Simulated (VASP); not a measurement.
# The cost of calculations on HfTeSe

The system is a crystal of composition HfTeSe. A run at the r²SCAN level (3 atoms, 10×10×6 k mesh) took 1.7 min in VASP, with 4 MPI ranks on an AMD EPYC 9R14 (Zen 4). Every run below took under five minutes.

Cell: 3 atoms, space group P3m1, edges of 3.865, 3.865 and 7.139 Å, angles of 90°, 90° and 120°, 30.79 Å³ per atom. Single points with forces and stress, run with VASP 6.6.1. Settings: plane waves to 520 eV with PAW (Hf_pv, Se, Te); a 10×10×6 k mesh; no spin polarisation.

| Method | Gap (eV) | Pressure (GPa) | Largest force (eV/Å) | Wall time | Hardware | Notes |
| --- | --- | --- | --- | --- | --- | --- |
| PBE | none | 0.0 | 0.001 | 3.4 min | 1 MPI rank, AMD EPYC 7R13 (Zen 3) | also bands on a path |
| PBEsol | none | −2.6 | 0.268 | 2.1 min | 1 MPI rank, AMD EPYC 7R13 (Zen 3) | also fields on a grid |
| r²SCAN | 0.07 | −0.8 | 0.272 | 1.7 min | 4 MPI ranks, AMD EPYC 9R14 (Zen 4) |  |

No ratio to PBE is drawn for r²SCAN, since the runs differ in hardware and settings.

The r²SCAN run was launched with `mpirun -np 4 vasp_std > vasp.out`.

Each time is the wall time of a single run on a host shared with other jobs, which makes it rough. Gaps are read on the k mesh, which can miss the band edges. Results belong to these settings; their convergence is not shown here.
